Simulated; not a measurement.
# What r²SCAN and CCSD(T) cost for SnGeSiH2F

SnGeSiH2F has 6 atoms, and is taken here with a charge of +1 and with spin multiplicity 1. A run at the CCSD(T)/def2-SVP level (100 basis functions) finished in 21 s, on 1 thread of an Intel Xeon Platinum 8375C (Ice Lake). Every run below took under a minute.

Neighbour distances include: Sn–Ge 2.60 Å, Ge–Si 2.29 Å, Si–F 1.60 Å, Ge–H 1.70 Å. Single points, run with an electronic-structure code. Settings: core potential. Hardware for each run: 1 thread of an Intel Xeon Platinum 8375C (Ice Lake).
- PBE0 (def2-TZVPD, 211 functions; also forces): 16 s; energy −2681.20582 hartree, HOMO–LUMO gap 2.94 eV
- MP2 (def2-TZVPP, 199 functions; 19 frozen orbitals): 16 s; energy −2678.99559 hartree, correlation energy −0.90029 hartree
- CCSD(T) (def2-SVP, 100 functions; 19 frozen orbitals): 21 s; energy −2678.20685 hartree, correlation energy −0.62467 hartree

No ratio to PBE0/def2-TZVPD is drawn for MP2/def2-TZVPP or CCSD(T)/def2-SVP, since the runs differ in settings.

Another geometry was used too. Neighbour distances include: Sn–Ge 2.62 Å, Ge–Si 2.36 Å, Si–F 1.60 Å, Ge–H 1.68 Å. Single point, computed with an electronic-structure code. Settings: def2-SVP (100 functions); no search from other starts; core potential. r²SCAN-D4 took 2.5 s on 1 thread of an Intel Xeon Platinum 8375C (Ice Lake). Result: energy −2681.15828 hartree, HOMO–LUMO gap 1.39 eV.

The CCSD(T)/def2-SVP run was launched with `dft run input.yaml --threads 1 --pin off --max-ram 2610MiB --events-out events.jsonl --progress --plain --runs-dir runs`.

Times are wall-clock times, each measured once on a shared host, where other jobs can slow it. The program was a development build of December 2026, and later builds may differ in speed. Unless noted, its times include a search for a lower state from other starts. Results belong to these settings; their convergence is not shown here.
